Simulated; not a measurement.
# The cost of calculations on C3H9FTi

C3H9FTi has 14 atoms, and is taken here with a charge of +1 and with spin multiplicity 2. A run at the CCSD(T)/def2-TZVPP level (314 basis functions) needed 56 s, on one NVIDIA H100 GPU and 2 threads of an AMD EPYC 7R13 (Zen 3).

Neighbour distances: Ti–F 1.76 Å, Ti–C 2.06 Å, C–H 1.09 to 1.10 Å. Single points, computed with an electronic-structure code. Settings: unrestricted. Each one ran with one NVIDIA H100 GPU and 2 threads of an AMD EPYC 7R13 (Zen 3).

| Method | Basis | Energy (hartree) | Correlation energy (hartree) | Wall time | Notes |
| --- | --- | --- | --- | --- | --- |
| PBE-D4 | def2-TZVPP (314 functions) | −1068.37975 | – | 19 s |  |
| r²SCAN-D4 | def2-TZVPP (314 functions) | −1068.71196 | – | 24 s |  |
| B3LYP-D4 | def2-TZVPP (314 functions) | −1068.88597 | – | 26 s |  |
| PBE0-D4 | def2-TZVPP (314 functions) | −1068.39081 | – | 25 s |  |
| ωB97M-V | def2-TZVPP (314 functions) | −1068.65396 | – | 38 s |  |
| B2PLYP | def2-TZVPP (314 functions) | −1068.49405 | – | 29 s | 9 frozen orbitals |
| MP2 | def2-QZVPP (591 functions) | −1067.78001 | −1.26218 | 43 s | 9 frozen orbitals |
| CCSD(T) | def2-TZVPP (314 functions) | −1067.78009 | −1.28866 | 56 s | 9 frozen orbitals |

No ratio to PBE-D4/def2-TZVPP is drawn for the higher levels, because of different settings or searches for a lower state. ⟨S²⟩ of the unrestricted determinant reaches 1.02, against 0.75 for a pure spin state. A busy host probably lengthened the run of PBE-D4/def2-TZVPP.

The CCSD(T)/def2-TZVPP run was launched with `dft run in.yaml --threads 2 --pin off --events-out ev --progress --plain --max-ram 32768MiB --backend cuda --devices 0, --max-vram 18GiB`.

Times are wall-clock times, each measured once on a shared host, where other jobs can slow it. Other jobs may have used the GPU too. The program was a development build of December 2026, and later builds may differ in speed. Unless noted, its times include a search for a lower state from other starts. Results belong to these settings; their convergence is not shown here.
